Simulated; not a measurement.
# Hf5Sn3 at 2 levels of theory: results, times and hardware

The system is a crystal of composition Hf5Sn3. A relaxation of cell and atoms at the r²SCAN level (16 atoms, 5×5×6 k mesh) finished in 3.7 min, on 6 threads of an Intel Xeon Platinum 8259CL (Cascade Lake). Every run below took under ten minutes.

Starting cell: 16 atoms, space group P6_3/mcm, edges of 8.376, 8.376 and 5.737 Å, angles of 90°, 90° and 120°, 21.79 Å³ per atom. Relaxations of cell and atoms, run with an electronic-structure code. Settings: no spin polarisation.
- PBE (plane waves to 420 eV with PAW; 3×3×4 mesh): 5.6 min on 1 thread of an Arm Neoverse V1; relaxed volume 22.14 Å³/atom, no gap
- r²SCAN (plane waves to 500 eV with PAW (an earlier set); 5×5×6 mesh): 3.7 min on 6 threads of an Intel Xeon Platinum 8259CL (Cascade Lake); relaxed volume 21.84 Å³/atom, no gap

No ratio is drawn from the two times, since the runs differ in hardware and settings.

The r²SCAN run was launched with `dft run input.yaml --threads 6 --pin off --max-ram 14336MiB --backend cpu --events-out ev --progress --plain --runs-dir out`.

Each time is the wall time of a single run on a shared host, where other jobs can slow it. The times of the program are those of a development build of December 2026. Results belong to these settings; their convergence is not shown here.
